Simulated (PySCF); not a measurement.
# VNH2OCl2 at 2 levels of theory: results, times and hardware

The system is VNH2OCl2 in a periodic box. A run at the G₀W₀@PBE0 level (7 atoms, 1×1×1 k mesh) finished in 52 s in PySCF, on 2 threads of an Arm Neoverse V1, building on an earlier run.

Cell: 7 atoms, edges of 12.000, 13.000 and 13.000 Å, angles of 90°. Single points, computed with PySCF 2.14.0. Settings: Gaussian basis def2-svp (all-electron); a 1×1×1 k mesh; no spin polarisation; integrals read from an earlier run. Hardware for each run: 2 threads of an Arm Neoverse V1.

| Method | Gap (eV) | Correlation energy (eV/atom) | Wall time | Notes |
| --- | --- | --- | --- | --- |
| RPA@PBE | – | −6.138 | 1.9 min | 17 frozen bands; time includes a second solve with a finite-size correction |
| G₀W₀@PBE0 | 9.23 | – | 52 s | 17 frozen bands |

No cost ratio is given, because of a start from an earlier run. The 9.23 eV of G₀W₀@PBE0 is a quasiparticle gap; its starting point has 5.43 eV.

The G₀W₀@PBE0 run was launched with `OMP_NUM_THREADS=2 python -u run.py > log`.

Each time is the wall time of a single run on a shared host, where other jobs can slow it. Gaps lie between the cell's highest filled and lowest empty level on the k mesh. Results belong to these settings; their convergence is not shown here.
